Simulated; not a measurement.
# What BLYP and CCSD(T) cost for C2H11GaOSi

C2H11GaOSi (SMILES [CH3][GaH-]([CH3])[OH+][SiH3]) has 16 atoms, and is taken here as neutral and with spin multiplicity 1. A run at the CCSD(T)/def2-SVP level (147 basis functions) took 47 s, on 4 threads of an Arm Neoverse N1. Every run below took under a minute.

Neighbour distances include: Ga–O 2.21 Å, Ga–C 1.98 Å, Si–O 1.68 Å, Ga–H 1.59 Å. Single points, computed with an electronic-structure code. Each run used 4 threads of an Arm Neoverse N1.

| Method | Basis | Energy (hartree) | Correlation energy (hartree) | HOMO–LUMO gap (eV) | Dipole (D) | Wall time | Notes |
| --- | --- | --- | --- | --- | --- | --- | --- |
| BLYP-D4 | def2-TZVPP (337 functions) | −2372.52794 | – | 4.34 | – | 7.0 s |  |
| revPBE-D4 | def2-TZVPP (337 functions) | −2372.28829 | – | 4.45 | – | 6.5 s |  |
| B97M-V | def2-TZVPP (337 functions) | −2372.05321 | – | 4.88 | – | 29 s |  |
| r²SCAN-D4 | def2-TZVPP (337 functions) | −2372.39119 | – | 5.08 | 2.92 | 15 s | also forces |
| HSE06-D4 | def2-TZVPP (337 functions) | −2371.94325 | – | 5.71 | – | 14 s |  |
| PBE0-D4 | def2-TZVPP (337 functions) | −2371.96072 | – | 6.48 | – | 12 s |  |
| r²SCANh-D4 | def2-TZVPP (337 functions) | −2372.37257 | – | 5.81 | – | 20 s |  |
| B2PLYP | def2-TZVPP (337 functions) | −2371.89769 | – | – | – | 21 s | 17 frozen orbitals |
| MP2 | def2-TZVPP (337 functions) | −2370.28892 | −0.98613 | – | – | 14 s | 17 frozen orbitals |
| RPA@PBE | def2-TZVPP (337 functions) | −2370.88148 | −1.65729 | – | – | 20 s | 17 frozen orbitals |
| CCSD(T) | def2-SVP (147 functions) | −2369.66222 | −0.89872 | – | – | 47 s | 17 frozen orbitals |

At the same numerical settings on the same kind of machine, B2PLYP/def2-TZVPP took about 3.0 times as long as BLYP-D4/def2-TZVPP, MP2/def2-TZVPP about 2.0 times and RPA@PBE/def2-TZVPP about 2.8 times. No ratio to BLYP-D4/def2-TZVPP is drawn for r²SCAN-D4/def2-TZVPP or CCSD(T)/def2-SVP, since the runs differ in settings.

The CCSD(T)/def2-SVP run was launched with `dft run in.yaml --threads 4 --pin off --events-out ev --progress --plain --max-ram 11315MiB`.

Each time is the wall time of a single run on a host shared with other jobs, which makes it rough. The program was a development build of December 2026, and later builds may differ in speed. Unless noted, its times include a search for a lower state from other starts. Results belong to these settings; their convergence is not shown here.
